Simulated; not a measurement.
# How long does HSE06 take for Pt2SeS3?

The system is a crystal of composition Pt2SeS3. A run at the HSE06 level (6 atoms, 8×6×4 k mesh) needed 15 min, on 4 threads of an Intel Xeon at 2.5 GHz (Skylake/Cascade Lake).

Cell: 6 atoms, space group Pm, edges of 3.603, 4.466 and 6.240 Å, angles of 90.1°, 90° and 90°, 16.73 Å³ per atom. Single points with forces, stress and bands on a path, run with an electronic-structure code. Settings: plane waves to 420 eV with PAW; no spin polarisation.

| Method | k mesh | Gap (eV) | Pressure (GPa) | Largest force (eV/Å) | Wall time | Hardware | Notes |
| --- | --- | --- | --- | --- | --- | --- | --- |
| PBEsol-D3(BJ) | 10×8×6 | none | 0.0 | 0.000 | 23 s | 4 threads, Intel Xeon 6975P-C (Granite Rapids) | also DOS and fields on a grid |
| HSE06 | 8×6×4 | none | 5.2 | 0.404 | 15 min | 4 threads, Intel Xeon at 2.5 GHz (Skylake/Cascade Lake) |  |

No cost ratio is given, since the runs differ in hardware and settings.

The HSE06 run was launched with `dft run input.yaml --threads 4 --pin off --max-ram 6144MiB --backend cpu --events-out ev --progress --plain --runs-dir out`.

Times are wall-clock times, each measured once on a shared host, where other jobs can slow it. The times of the program are those of a development build of December 2026. Results belong to these settings; their convergence is not shown here.
